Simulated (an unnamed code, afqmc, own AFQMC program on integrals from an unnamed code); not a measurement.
The cost of calculations on SiH4

SiH4 has 5 atoms, and is taken here as neutral and with spin multiplicity 1. A run at the CCSDT(Q)/cc-pVTZ level (90 basis functions) finished in 2.2 min in the unnamed code, on 1 thread of an Arm Neoverse N1.

Neighbour distances: Si–H 1.53 to 1.63 Å. No bond of normal length joins H and SiH3, which come within 0.89 Å. The geometry need not be a minimum. Single points, run with the unnamed code.

Method          Basis                      Energy (hartree)  Correlation energy (hartree)  Wall time  Hardware                                           Notes
PBE             cc-pVTZ (90 functions)     −291.60556        –                             5.5 s      1 thread, Arm Neoverse N1                          unrestricted
revPBE          cc-pVTZ (90 functions)     −291.70971        –                             5.5 s      1 thread, Arm Neoverse N1                          unrestricted
B97M-V          cc-pVTZ (90 functions)     −291.69383        –                             23 s       1 thread, Arm Neoverse N1                          unrestricted
r²SCAN          cc-pVTZ (90 functions)     −291.72997        –                             5.0 s      1 thread, AMD EPYC 7R13 (Zen 3)                    unrestricted
HF              cc-pVTZ (90 functions)     −291.12006        –                             1.8 s      1 thread, Arm Neoverse N1                          unrestricted
B3LYP           cc-pVTZ (90 functions)     −291.79364        –                             5.5 s      1 thread, Arm Neoverse N1                          unrestricted
PBE0            cc-pVTZ (90 functions)     −291.63108        –                             3.1 s      1 thread, AMD EPYC 7R13 (Zen 3)                    unrestricted
ωB97M-V         cc-pVTZ (90 functions)     −291.71804        –                             8.0 s      1 thread, AMD EPYC 7R13 (Zen 3)                    unrestricted
B2PLYP          cc-pVTZ (90 functions)     −291.62896        –                             12 s       1 thread, Arm Neoverse N1                          5 frozen orbitals; unrestricted
MP2             STO-3G (13 functions)      −287.77225        −0.04349                      0.18 s     1 thread, Arm Neoverse N1                          5 frozen orbitals; unrestricted; also forces
RPA@PBE         cc-pVTZ (90 functions)     −291.43055        −0.33797                      5.5 s      1 thread, Arm Neoverse N1                          5 frozen orbitals; unrestricted
SC-NEVPT2(2,2)  cc-pVDZ (38 functions)     −291.23165        –                             0.59 s     1 thread, AMD EPYC 7R13 (Zen 3)                    frozen core
CCSD(T)         6-31G* (27 functions)      −291.20311        −0.12134                      0.84 s     1 thread, Arm Neoverse V1                          5 frozen orbitals; unrestricted
CCSD(T)         def2-TZVPP (98 functions)  −291.30363        −0.19738                      2.5 s      1 × NVIDIA H100 + 1 thread, AMD EPYC 7R13 (Zen 3)  5 frozen orbitals
CCSDT(Q)        cc-pVTZ (90 functions)     −291.30831        −0.19838                      2.2 min    1 thread, Arm Neoverse N1                          5 frozen orbitals
CCSDTQ          6-31G (21 functions)       −291.14344        −0.10191                      3.1 s      1 thread, Arm Neoverse V1                          5 frozen orbitals
full CI         6-31G (21 functions)       −291.14344        –                             5.5 s      1 thread, Arm Neoverse V1                          5 frozen orbitals

At the same numerical settings on the same kind of machine, full CI/6-31G took about 1.8 times as long as CCSDTQ/6-31G. ⟨S²⟩ of the unrestricted determinant reaches 0.62, against 0.00 for a pure spin state. The T1 diagnostic reaches 0.098, so coupled cluster is less dependable here than usual.

The geometry is the same as above. Single point, computed with afqmc (an in-house AFQMC program). Settings: cc-pVTZ (90 functions); unrestricted; 8 correlated electrons; integrals made beforehand; AFQMC/CISD (phaseless, with the CISD trial state; statistical error 0.17 millihartree). Result: energy −291.30758 hartree.

The CCSDT(Q)/cc-pVTZ run was launched with:
    dft run in.yaml --threads 1 --pin off --events-out ev --progress --plain --max-ram 2393MiB

Times are wall-clock times, each measured once on a shared host, where other jobs can slow it. Other jobs may have used the GPU too. The times of the unnamed code are those of a development build of December 2026. Unless noted, its times include a search for a lower state from other starts. Results belong to these settings; their convergence is not shown here.
